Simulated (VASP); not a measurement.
How long does HSE06 take for AlP47?

The system is a slab of composition AlP47. A run at the HSE06 level (48 atoms, 1×1×1 k mesh) needed 29 min in VASP, on one NVIDIA H100 GPU and 4 MPI ranks on an AMD EPYC 7R13 (Zen 3).

Cell: 48 atoms, edges of 13.141, 13.298 and 18.000 Å, angles of 90°. Single points with forces and stress, run with VASP 6.6.1. Settings: plane waves to 400 eV with PAW (Al, P); a 1×1×1 k mesh; no spin polarisation.

Method  Gap (eV)  Largest force (eV/Å)  Wall time  Hardware                                              Notes
PBEsol  0.87      0.034                 13 min     1 MPI rank, AMD EPYC (Zen 5)
HSE06   1.52      0.445                 29 min     1 × NVIDIA H100 + 4 MPI ranks, AMD EPYC 7R13 (Zen 3)  PRECFOCK = Fast; also fields on a grid

No cost ratio is given, since the runs differ in hardware and settings. From PBEsol to HSE06 the gap goes from 0.87 to 1.52 eV. The time of HSE06 includes a first step with PBE, which took 4.9 min. A busy host probably lengthened the run of HSE06.

Each step of the HSE06 run was launched with:
    mpirun -np 4 vasp_gam > vasp.out

Times are wall-clock times, each measured once on a shared host, where other jobs can slow it. Other jobs may have used the GPU too. Gaps lie between the cell's highest filled and lowest empty level on the k mesh. The results hold for the settings shown, and need not be converged.
